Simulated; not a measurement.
# How long does RPA@PBE take for Ge2H2?

Ge2H2 has 4 atoms, and is taken here with a charge of +1 and with spin multiplicity 2. A run at the RPA@PBE/cc-pVTZ level (114 basis functions) finished in 11 s, on one NVIDIA H100 GPU and 2 threads of an AMD EPYC 7R13 (Zen 3).

Neighbour distances: Ge–Ge 2.41 Å, Ge–H 1.58 Å. Single points, run with an electronic-structure code. Settings: cc-pVTZ (114 functions); unrestricted.

| Method | Energy (hartree) | Correlation energy (hartree) | Wall time | Hardware | Notes |
| --- | --- | --- | --- | --- | --- |
| PBE | −4154.29111 | – | 7.5 s | 1 × NVIDIA H100 + 2 threads, AMD EPYC 7R13 (Zen 3) |  |
| r²SCAN | −4154.89234 | – | 9.5 s | 1 × NVIDIA H100 + 2 threads, AMD EPYC 7R13 (Zen 3) | also forces |
| HF | −4151.64256 | – | 31 s | 1 thread, AMD EPYC 7R13 (Zen 3) |  |
| B3LYP | −4155.01544 | – | 8.0 s | 1 × NVIDIA H100 + 2 threads, AMD EPYC 7R13 (Zen 3) |  |
| PBE0 | −4154.38870 | – | 7.5 s | 1 × NVIDIA H100 + 2 threads, AMD EPYC 7R13 (Zen 3) | also forces |
| r²SCAN0 | −4154.84950 | – | 9.5 s | 1 × NVIDIA H100 + 2 threads, AMD EPYC 7R13 (Zen 3) |  |
| B2PLYP | −4154.08678 | – | 13 s | 1 × NVIDIA H100 + 2 threads, AMD EPYC 7R13 (Zen 3) | 28 frozen orbitals |
| RPA@PBE | −4151.95275 | −0.37116 | 11 s | 1 × NVIDIA H100 + 2 threads, AMD EPYC 7R13 (Zen 3) | 28 frozen orbitals |

No ratio to PBE is drawn for the higher levels, because of different settings or searches for a lower state. ⟨S²⟩ of the unrestricted determinant reaches 0.94, against 0.75 for a pure spin state.

The RPA@PBE run was launched with `dft run in.yaml --threads 2 --pin off --events-out ev --progress --plain --max-ram 16896MiB --backend cuda --devices 0, --max-vram 18GiB`.

Each time is the wall time of a single run on a shared host, where other jobs can slow it. Other jobs may have used the GPU too. The times of the program are those of a development build of December 2026. Unless noted, its times include a search for a lower state from other starts. Results belong to these settings; their convergence is not shown here.
